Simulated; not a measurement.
How long does CCSD(T) take for C2H2BBe?

C2H2BBe (SMILES [BeH][C]#C[BH+]) has 6 atoms, and is taken here with a charge of +1 and with spin multiplicity 1. A run at the CCSD(T)/def2-TZVPP level (140 basis functions) took 20 s, on 1 thread of an Intel Xeon at 2.5 GHz (Skylake/Cascade Lake).

Neighbour distances include: C–C 1.23 Å, B–C 1.41 Å, Be–C 1.73 Å, B–H 1.17 Å. Single points, computed with an electronic-structure code. Each run used 1 thread of an Intel Xeon at 2.5 GHz (Skylake/Cascade Lake).

Method   Basis                       Energy (hartree)  Correlation energy (hartree)  HOMO–LUMO gap (eV)  Wall time  Notes
PBE0     def2-TZVPD (151 functions)  −116.46940        –                             4.24                9.0 s      also forces
CCSD(T)  def2-TZVPP (140 functions)  −116.37096        −0.47100                      –                   20 s       3 frozen orbitals

No cost ratio is given, since the runs differ in settings.

Another geometry was used too. Neighbour distances include: C–C 1.24 Å, B–C 1.41 Å, Be–C 1.74 Å, B–H 1.15 Å. Single point, run with an electronic-structure code. Settings: def2-SVP (61 functions); no search from other starts. r²SCAN-D4 took 2.5 s on 1 thread of an Intel Xeon at 2.5 GHz (Skylake/Cascade Lake). Result: energy −116.42401 hartree.

The CCSD(T)/def2-TZVPP run was launched with:
    dft run input.yaml --threads 1 --pin off --max-ram 2610MiB --events-out events.jsonl --progress --plain --runs-dir runs

Each time is the wall time of a single run on a shared host, where other jobs can slow it. The times of the program are those of a development build of December 2026. Unless noted, its times include a search for a lower state from other starts. The results hold for the settings shown, and need not be converged.
